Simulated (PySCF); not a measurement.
# How long does PBE0 take for Si3N2H10?

Si3N2H10 (SMILES [SiH3]N[SiH2]N[SiH3]) has 15 atoms, and is taken here as neutral and with spin multiplicity 1. An NMR calculation at the PBE0/pcSseg-1 level (156 basis functions) took 26 s in PySCF, on 1 thread of an Arm Neoverse N1. Every run below took under five minutes.

Neighbour distances: Si–N 1.74 Å, Si–H 1.49 to 1.50 Å, N–H 1.02 Å. NMR calculations, run with PySCF 2.14.0 (with in-house routines). Settings: density fitting. Hardware for each run: 1 thread of an Arm Neoverse N1.
- PBE0 (pcSseg-1, 156 functions; continuum solvent, dichloromethane): 26 s; mean H shielding 27.44 ppm, HOMO–LUMO gap 7.82 eV
- ωB97X-D (pcSseg-2, 341 functions): 2.3 min; mean H shielding 27.55 ppm, HOMO–LUMO gap 10.91 eV

No cost ratio is given, since the runs differ in settings.

Times are wall-clock times, each measured once on a shared host, where other jobs can slow it. Results belong to these settings; their convergence is not shown here.
